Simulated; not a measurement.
# Sn3O3: results and run times by method

Sn3O3 has 6 atoms, and is taken here with a charge of −1 and with spin multiplicity 2. A run at the RPA@PBE/def2-TZVPD level (288 basis functions) needed 20 s, on 4 threads of an Intel Xeon Platinum 8259CL (Cascade Lake), building on an earlier run. Every run below took under a minute.

Neighbour distances: Sn–Sn 3.21 to 3.25 Å, Sn–O 2.03 to 2.29 Å. Single points, computed with an electronic-structure code. Settings: def2-TZVPD (288 functions); unrestricted; no search from other starts; core potential; started from an earlier run. Hardware for each run: 4 threads of an Intel Xeon Platinum 8259CL (Cascade Lake).

| Method | Energy (hartree) | Correlation energy (hartree) | Wall time | Notes |
| --- | --- | --- | --- | --- |
| PBE-D4 | −868.71337 | – | 8.5 s | also forces |
| r²SCAN-D4 | −869.06641 | – | 13 s |  |
| PBE0-D4 | −868.69788 | – | 20 s |  |
| B2PLYP | −868.17187 | – | 23 s | 15 frozen orbitals |
| MP2 | −866.60477 | −1.68461 | 23 s | 15 frozen orbitals |
| RPA@PBE | −867.16437 | −2.36750 | 20 s | 15 frozen orbitals |

No ratio to PBE-D4 is drawn for the higher levels, since the runs differ in settings. The highest filled level lies above zero in at least one run, where the extra charge is then held only by the finite basis.

The RPA@PBE run was launched with `dft run in.yaml --threads 4 --pin off --events-out ev --progress --plain --max-ram 4787MiB`.

Each time is the wall time of a single run on a host shared with other jobs, which makes it rough. The program was a development build of December 2026, and later builds may differ in speed. Results belong to these settings; their convergence is not shown here.
